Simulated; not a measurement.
How long does CCSD(T) take for CHBrFSi?

CHBrFSi has 5 atoms, and is taken here with a charge of +1 and with spin multiplicity 1. A run at the CCSD(T)/def2-TZVPP level (166 basis functions) finished in 49 s, on 2 threads of an Intel Xeon Platinum 8259CL (Cascade Lake). Every run below took under a minute.

Neighbour distances include: Si–Br 2.66 Å, C–Br 2.14 Å, Si–C 1.75 Å, C–F 1.26 Å. Single points, run with an electronic-structure code. Settings: def2-TZVPP (166 functions). Each one ran with 2 threads of an Intel Xeon Platinum 8259CL (Cascade Lake).

Method     Energy (hartree)  Correlation energy (hartree)  HOMO–LUMO gap (eV)  Wall time  Notes
PBE-D4     −3001.16646       –                             –                   2.0 s
r²SCAN-D4  −3001.71921       –                             –                   3.5 s
B3LYP-D4   −3001.87760       –                             –                   3.6 s
PBE0-D4    −3001.26652       –                             4.17                3.4 s
ωB97M-V    −3001.62838       –                             –                   10 s
CCSD(T)    −2999.69124       −0.82817                      –                   49 s       16 frozen orbitals

With matching settings and hardware, r²SCAN-D4 took about 1.8 times as long as PBE-D4, ωB97M-V about 5.1 times and CCSD(T) about 25 times.

The CCSD(T) run was launched with:
    dft run in.yaml --threads 2 --pin off --events-out ev --progress --plain --max-ram 4352MiB

Each time is the wall time of a single run on a shared host, where other jobs can slow it. The times of the program are those of a development build of December 2026. Unless noted, its times include a search for a lower state from other starts. Results belong to these settings; their convergence is not shown here.
